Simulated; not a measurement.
# What r²SCAN and CCSD(T) cost for CH3CdFS

CH3CdFS has 7 atoms, and is taken here as neutral and with spin multiplicity 1. A run at the CCSD(T)/def2-SVP level (92 basis functions) took 4.8 s, on 2 threads of an Intel Xeon 6975P-C (Granite Rapids). Every run below took under ten seconds.

Neighbour distances: Cd–S 2.39 Å, Cd–C 2.10 Å, S–F 1.67 Å, C–H 1.10 Å. Single points, run with an electronic-structure code. Settings: core potential. Each one ran with 2 threads of an Intel Xeon 6975P-C (Granite Rapids).

| Method | Basis | Energy (hartree) | Correlation energy (hartree) | Wall time | Notes |
| --- | --- | --- | --- | --- | --- |
| MP2 | def2-TZVPP (202 functions) | −704.81671 | −1.32045 | 2.7 s | 7 frozen orbitals |
| CCSD(T) | def2-SVP (92 functions) | −704.01381 | −0.87200 | 4.8 s | 7 frozen orbitals |

No cost ratio is given, since the runs differ in settings.

Another geometry was used too. Neighbour distances: Cd–S 2.49 Å, Cd–C 2.17 Å, S–F 1.74 Å, C–H 1.08 to 1.09 Å. Single point, computed with an electronic-structure code. Settings: def2-SVP (92 functions); no search from other starts; core potential. r²SCAN-D4 took 0.80 s on 2 threads of an Intel Xeon 6975P-C (Granite Rapids). Result: energy −705.35872 hartree, HOMO–LUMO gap 2.82 eV.

The CCSD(T)/def2-SVP run was launched with `dft run input.yaml --threads 2 --pin off --max-ram 5220MiB --events-out events.jsonl --progress --plain --runs-dir runs`.

Times are wall-clock times, each measured once on a host shared with other jobs, which makes it rough. The program was a development build of December 2026, and later builds may differ in speed. Unless noted, its times include a search for a lower state from other starts. Results belong to these settings; their convergence is not shown here.
